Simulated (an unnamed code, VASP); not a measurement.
# Hg3CdSe4: results and run times by method

The system is a crystal of composition Hg3CdSe4. A run at the HSE06 level (8 atoms, 2×2×2 k mesh) needed 20 s in the unnamed code, on one NVIDIA H100 GPU and 2 threads of an AMD EPYC 7R13 (Zen 3).

Cell: 8 atoms, space group P-43m, edges of 6.172 Å, angles of 90°, 29.39 Å³ per atom. Single points with forces, stress and bands on a path, run with the unnamed code. Settings: no spin polarisation.
- PBE (plane waves to 420 eV with PAW; 4×4×4 mesh): 23 s on 2 threads of an AMD EPYC 7R13 (Zen 3); no gap, pressure 1.7 GPa, largest force 0.022 eV/Å
- r²SCAN (plane waves to 500 eV with PAW; 4×4×4 mesh): 14 s on 2 threads of an AMD EPYC 7R13 (Zen 3); no gap, pressure 0.0 GPa, largest force 0.009 eV/Å
- HSE06 (plane waves to 420 eV with PAW; 2×2×2 mesh; also fields on a grid): 20 s on one NVIDIA H100 GPU and 2 threads of an AMD EPYC 7R13 (Zen 3); gap 0.24 eV, pressure 0.1 GPa, largest force 0.037 eV/Å

No ratio to PBE is drawn for r²SCAN or HSE06, since the runs differ in hardware or settings.

Starting cell: 8 atoms, space group P-43m, edges of 6.245 Å, angles of 90°, 30.44 Å³ per atom. Relaxation of cell and atoms, computed with VASP 6.6.1. Settings: plane waves to 550 eV with PAW (Cd, Hg, Se); a 4×4×4 k mesh; no spin polarisation. r²SCAN result: relaxed volume 29.53 Å³/atom, no gap.

r²SCAN includes a first relaxation with PBE.

Each step of the r²SCAN (VASP) run was launched with `mpirun -np 1 vasp_std > vasp.out`.

Times are wall-clock times, each measured once on a shared host, where other jobs can slow it. Other jobs may have used the GPU too. The times of the unnamed code are those of a development build of December 2026. Gaps are read on the k mesh, which can miss the band edges. The results hold for the settings shown, and need not be converged.
